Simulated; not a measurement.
# RbCl: results and run times by method

The system is a periodic cell of composition RbCl. A run at the HSE06 level (64 atoms, 1×1×1 k mesh) took 38 s, on one NVIDIA H100 GPU and 4 threads of an AMD EPYC 7R13 (Zen 3).

Cell: 64 atoms, space group Fm-3m, edges of 13.093 Å, angles of 90°, 35.07 Å³ per atom. Single points with forces, populations and analysis of states, computed with an electronic-structure code. Settings: a 1×1×1 k mesh; no spin polarisation. Hardware for each run: one NVIDIA H100 GPU and 4 threads of an AMD EPYC 7R13 (Zen 3).
- r²SCAN (plane waves to 500 eV with PAW): 7.0 s; gap 5.65 eV
- HSE06 (plane waves to 420 eV with PAW; also fields on a grid): 38 s; gap 6.35 eV

No cost ratio is given, since the runs differ in settings.

The HSE06 run was launched with `dft run in.yaml --threads 4 --pin off --max-ram 42750MiB --runs-dir r --events-out ev --progress --plain --backend cuda --devices 0, --max-vram 37GiB`.

Each time is the wall time of a single run on a shared host, where other jobs can slow it. Other jobs may have used the GPU too. The program was a development build of December 2026, and later builds may differ in speed. Gaps are read on the k mesh, which can miss the band edges. Results belong to these settings; their convergence is not shown here.
